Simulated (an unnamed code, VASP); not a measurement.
The cost of calculations on Sr3IrAgO6

The system is a periodic cell of composition Sr3IrAgO6. A relaxation at fixed volume at the r²SCAN level (22 atoms, 4×4×4 k mesh) took 6.0 min in the unnamed code, on 8 threads of an Intel Xeon at 2.5 GHz (Skylake/Cascade Lake).

Starting cell: 22 atoms, space group R-3c, edges of 6.863 Å, angles of 89°, 14.68 Å³ per atom. Relaxation at fixed volume, computed with the unnamed code. Further output: populations. Settings: plane waves to 500 eV with PAW; a 4×4×4 k mesh; spin-polarised. r²SCAN took 6.0 min on 8 threads of an Intel Xeon at 2.5 GHz (Skylake/Cascade Lake). Result: no gap, net moment 4.00 μB.

The cell is the same as at the start above. Single point with forces, stress, populations and fields on a grid, computed with VASP 6.6.1. Settings: plane waves to 600 eV with PAW (Ag, Ir, O, Sr_sv); a 4×4×4 k mesh; spin-polarised; PBE. Result: no gap, pressure 0.8 GPa, largest force 0.138 eV/Å, net moment 3.93 μB.

The r²SCAN run was launched with:
    dft run input.yaml --threads 8 --pin off --max-ram 22528MiB --backend cpu --events-out ev --progress --plain --runs-dir out

Times are wall-clock times, each measured once on a shared host, where other jobs can slow it. The unnamed code was a development build of December 2026, and later builds may differ in speed. With spin, its times can include a search for a lower state. Results belong to these settings; their convergence is not shown here.
